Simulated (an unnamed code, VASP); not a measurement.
# How long does r²SCAN take for C8H24O4?

The system is a disordered cell of composition C8H24O4. A relaxation of the atoms at the r²SCAN level (36 atoms, 1×1×1 k mesh) needed 2.5 min in the unnamed code, on 1 thread of an Arm Neoverse V2.

Starting cell: 36 atoms, edges of 7.042 Å, angles of 90°, 9.70 Å³ per atom. Relaxation of the atoms, run with the unnamed code. Settings: plane waves to 500 eV with PAW; a 1×1×1 k mesh; no spin polarisation. r²SCAN took 2.5 min on 1 thread of an Arm Neoverse V2. Result: gap 5.40 eV.

Starting cell: 36 atoms, edges of 7.042 Å, angles of 90°, 9.70 Å³ per atom. Its atoms' positions may differ from those above. Relaxation of the atoms, computed with VASP 6.6.1. Settings: plane waves to 520 eV with PAW (C, H, O); a 1×1×1 k mesh; no spin polarisation; PBE-D3(BJ). Result: gap 4.87 eV.

The r²SCAN run was launched with `dft run input.yaml --threads 1 --pin off --max-ram 3072MiB --backend cpu --events-out ev --progress --plain --runs-dir out`.

Each time is the wall time of a single run on a host shared with other jobs, which makes it rough. The unnamed code was a development build of December 2026, and later builds may differ in speed. Gaps lie between the cell's highest filled and lowest empty level on the k mesh. The 1×1×1 mesh is coarse, and a denser one would cost more. Results belong to these settings; their convergence is not shown here.
